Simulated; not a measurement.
Timings for AlHOF3: PBE, CCSD(T) and more

AlHOF3 has 6 atoms, and is taken here with a charge of −1 and with spin multiplicity 1. A run at the CCSD(T)/def2-TZVPPD level (225 basis functions) needed 95 s, on 4 threads of an AMD EPYC 7R43 (Zen 3). Every run below took under five minutes.

Neighbour distances: Al–F 1.69 to 1.70 Å, Al–O 1.75 Å, O–H 0.96 Å. Single points, computed with an electronic-structure code. Each run used 4 threads of an AMD EPYC 7R43 (Zen 3).

Method     Basis                        Energy (hartree)  Correlation energy (hartree)  Wall time  Notes
PBE-D4     def2-TZVPPD (225 functions)  −617.85294        –                             1.8 s
revPBE-D4  def2-TZVPPD (225 functions)  −618.16851        –                             1.7 s
B97M-V     def2-TZVPPD (225 functions)  −618.15791        –                             6.0 s
r²SCAN-D4  def2-TZVPPD (225 functions)  −618.17162        –                             3.0 s
HF         STO-3G (30 functions)        −607.59071        –                             0.15 s
B3LYP-D4   def2-TZVPPD (225 functions)  −618.38688        –                             2.5 s
HSE06-D4   def2-TZVPPD (225 functions)  −617.84928        –                             2.4 s
ωB97M-V    def2-TZVPPD (225 functions)  −618.25142        –                             6.0 s
B2PLYP     def2-TZVPPD (225 functions)  −618.04723        –                             4.6 s      9 frozen orbitals
MP2        def2-QZVPPD (373 functions)  −617.45139        −1.19839                      12 s       9 frozen orbitals
CCSD(T)    def2-TZVPPD (225 functions)  −617.36272        −1.13433                      95 s       9 frozen orbitals

On like hardware and at like settings, ωB97M-V/def2-TZVPPD took about 3.4 times as long as PBE-D4/def2-TZVPPD, B2PLYP/def2-TZVPPD about 2.6 times and CCSD(T)/def2-TZVPPD about 54 times. No ratio to PBE-D4/def2-TZVPPD is drawn for MP2/def2-QZVPPD, since the runs differ in settings.

The CCSD(T)/def2-TZVPPD run was launched with:
    dft run in.yaml --threads 4 --pin off --events-out ev --progress --plain --max-ram 9574MiB

Each time is the wall time of a single run on a shared host, where other jobs can slow it. The program was a development build of December 2026, and later builds may differ in speed. Unless noted, its times include a search for a lower state from other starts. The results hold for the settings shown, and need not be converged.
